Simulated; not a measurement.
# C4H10AlNO at 2 levels of theory: results, times and hardware

C4H10AlNO (SMILES C=CN(C)[CH2][AlH][OH]) has 17 atoms, and is taken here as neutral and with spin multiplicity 1. A geometry optimisation at the B3LYP/STO-3G level (49 basis functions) took 2.0 min, on 1 thread of an Arm Neoverse V1. Every run below took under five minutes.

Neighbour distances at the start include: Al–O 1.82 Å, Al–C 2.02 Å, C–N 1.44 to 1.47 Å, C–C 1.40 Å. Geometry optimisations, run with an electronic-structure code. Settings: STO-3G (49 functions).
- PBE: 82 s on 1 thread of an Intel Xeon at 2.7 GHz; energy −523.75233 hartree, dipole 2.69 D
- B3LYP (unrestricted): 2.0 min on 1 thread of an Arm Neoverse V1; energy −524.26313 hartree, dipole 2.64 D

No ratio is drawn from the two times, since the runs differ in hardware and settings.

The B3LYP run was launched with `dft run input.yaml --threads 1 --pin off --max-ram 2048MiB --backend cpu --events-out ev --progress --plain --runs-dir out`.

Times are wall-clock times, each measured once on a host shared with other jobs, which makes it rough. The program was a development build of December 2026, and later builds may differ in speed. Unless noted, its times include a search for a lower state from other starts. Results belong to these settings; their convergence is not shown here.
